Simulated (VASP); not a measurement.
# What LDA and r²SCAN cost for Co2InB2

The system is a crystal of composition Co2InB2. A run at the r²SCAN level (5 atoms, 6×6×6 k mesh) needed 3.4 min in VASP, with 1 MPI rank on an AMD EPYC 7R13 (Zen 3). Every run below took under five minutes.

Cell: 5 atoms, space group I4/mmm, edges of 3.523, 3.523 and 5.064 Å, angles of 69.6°, 69.6° and 90°, 10.95 Å³ per atom. Single points with forces and stress, run with VASP 6.6.1. Settings: a 6×6×6 k mesh. Hardware for each run: 1 MPI rank on an AMD EPYC 7R13 (Zen 3).
- LDA (plane waves to 600 eV with PAW (B, Co, In_d); no spin polarisation): 42 s; no gap, pressure −19.0 GPa, largest force 0.268 eV/Å
- PBEsol (plane waves to 600 eV with PAW (B, Co, In_d); spin-polarised; also populations and fields on a grid): 1.7 min; no gap, pressure −14.2 GPa, largest force 0.135 eV/Å
- r²SCAN (plane waves to 660 eV with PAW (B, Co, In_d); no spin polarisation; also fields on a grid): 3.4 min; no gap, pressure −11.7 GPa, largest force 0.182 eV/Å

No ratio to LDA is drawn for r²SCAN, since the runs differ in settings. The time of r²SCAN includes a first step with PBE, which took 50 s. A busy host probably lengthened the runs of LDA, PBEsol and r²SCAN.

Each step of the r²SCAN run was launched with `mpirun -np 1 vasp_std > vasp.out`.

Times are wall-clock times, each measured once on a shared host, where other jobs can slow it. The results hold for the settings shown, and need not be converged.
